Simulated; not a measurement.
# What PBE and CCSD(T) cost for Ti2H2O5

Ti2H2O5 has 9 atoms, and is taken here as neutral and with spin multiplicity 1. A run at the CCSD(T)/def2-SVP level (142 basis functions) finished in 57 s, on 4 threads of an Arm Neoverse V2, building on an earlier run. Every run below took under a minute.

Neighbour distances include: Ti–Ti 2.54 Å, Ti–O 1.79 to 2.67 Å, O–O 1.41 Å, Ti–H 1.75 Å. Single points, computed with an electronic-structure code. Settings: no search from other starts; started from an earlier run. Each run used 4 threads of an Arm Neoverse V2.
- PBE-D4 (def2-TZVP, 257 functions; also forces): 5.0 s; energy −2075.86624 hartree, HOMO–LUMO gap 2.65 eV, dipole 2.93 D
- B97M-V (def2-TZVP, 257 functions): 16 s; energy −2076.10731 hartree, HOMO–LUMO gap 3.06 eV
- r²SCAN-D4 (def2-TZVP, 257 functions): 9.0 s; energy −2076.43257 hartree, HOMO–LUMO gap 2.99 eV
- PBE0-D4 (def2-TZVP, 257 functions): 8.5 s; energy −2075.82563 hartree, HOMO–LUMO gap 5.03 eV
- r²SCANh-D4 (def2-TZVP, 257 functions): 11 s; energy −2076.36070 hartree, HOMO–LUMO gap 3.90 eV
- CCSD(T) (def2-SVP, 142 functions; 15 frozen orbitals): 57 s; energy −2073.51313 hartree, correlation energy −1.66412 hartree

No ratio to PBE-D4/def2-TZVP is drawn for the higher levels, since the runs differ in settings.

The CCSD(T)/def2-SVP run was launched with `dft run in.yaml --threads 4 --pin off --events-out ev --progress --plain --max-ram 4787MiB`.

Times are wall-clock times, each measured once on a host shared with other jobs, which makes it rough. The times of the program are those of a development build of December 2026. Results belong to these settings; their convergence is not shown here.
